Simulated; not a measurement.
# CH7BO2Si at 4 levels of theory: results, times and hardware

CH7BO2Si (SMILES CB(O)O[SiH3]) has 12 atoms, and is taken here as neutral and with spin multiplicity 1. A run at the CCSD(T)/def2-SVP level (109 basis functions) finished in 9.9 s, on 2 threads of an Arm Neoverse V1.

Neighbour distances include: Si–O 1.67 Å, B–O 1.36 to 1.38 Å, B–C 1.57 Å, Si–H 1.49 Å. Single points, run with an electronic-structure code. Each run used 2 threads of an Arm Neoverse V1.

| Method | Basis | Energy (hartree) | Correlation energy (hartree) | HOMO–LUMO gap (eV) | Dipole (D) | Wall time | Notes |
| --- | --- | --- | --- | --- | --- | --- | --- |
| PBE0 | def2-TZVPD (260 functions) | −506.98910 | – | 8.64 | 1.02 | 9.9 s | also forces |
| MP2 | def2-TZVPP (264 functions) | −506.43240 | −0.87434 | – | – | 6.0 s | 9 frozen orbitals |
| CCSD(T) | def2-SVP (109 functions) | −505.95829 | −0.76430 | – | – | 9.9 s | 9 frozen orbitals |

No ratio to PBE0/def2-TZVPD is drawn for MP2/def2-TZVPP or CCSD(T)/def2-SVP, since the runs differ in settings.

Another geometry was used too. Neighbour distances include: Si–O 1.61 Å, B–O 1.35 Å, B–C 1.59 Å, Si–H 1.46 to 1.47 Å. Single point, computed with an electronic-structure code. Settings: def2-SVP (109 functions); no search from other starts. r²SCAN-D4 took 1.9 s on 2 threads of an Arm Neoverse V1. Result: energy −506.85170 hartree.

The CCSD(T)/def2-SVP run was launched with `dft run input.yaml --threads 2 --pin off --max-ram 4350MiB --events-out events.jsonl --progress --plain --runs-dir runs`.

Each time is the wall time of a single run on a shared host, where other jobs can slow it. The program was a development build of December 2026, and later builds may differ in speed. Unless noted, its times include a search for a lower state from other starts. The results hold for the settings shown, and need not be converged.
